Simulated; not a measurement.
# The cost of calculations on C4H3FOS

C4H3FOS (SMILES FC1=CCC(=S)O1) has 10 atoms, and is taken here as neutral and with spin multiplicity 1. A run at the r²SCAN-D4/def2-SVP level (117 basis functions) finished in 2.7 s, on 2 threads of an Arm Neoverse V1.

Neighbour distances include: C–S 1.61 Å, C–F 1.32 Å, C–O 1.35 to 1.36 Å, C–C 1.33 to 1.51 Å. Single points, computed with an electronic-structure code. Hardware for each run: 2 threads of an Arm Neoverse V1.

| Method | Basis | Energy (hartree) | Wall time | Notes |
| --- | --- | --- | --- | --- |
| r²SCAN-D4 | def2-SVP (117 functions) | −726.88396 | 2.7 s | no search from other starts |
| HF | STO-3G (42 functions) | −716.37649 | 0.25 s |  |

No cost ratio is given, since the runs differ in settings.

The r²SCAN-D4/def2-SVP run was launched with `dft run input.yaml --threads 2 --pin off --max-ram 4350MiB --events-out events.jsonl --progress --plain --runs-dir runs`.

Each time is the wall time of a single run on a host shared with other jobs, which makes it rough. The times of the program are those of a development build of December 2026. Unless noted, its times include a search for a lower state from other starts. Results belong to these settings; their convergence is not shown here.
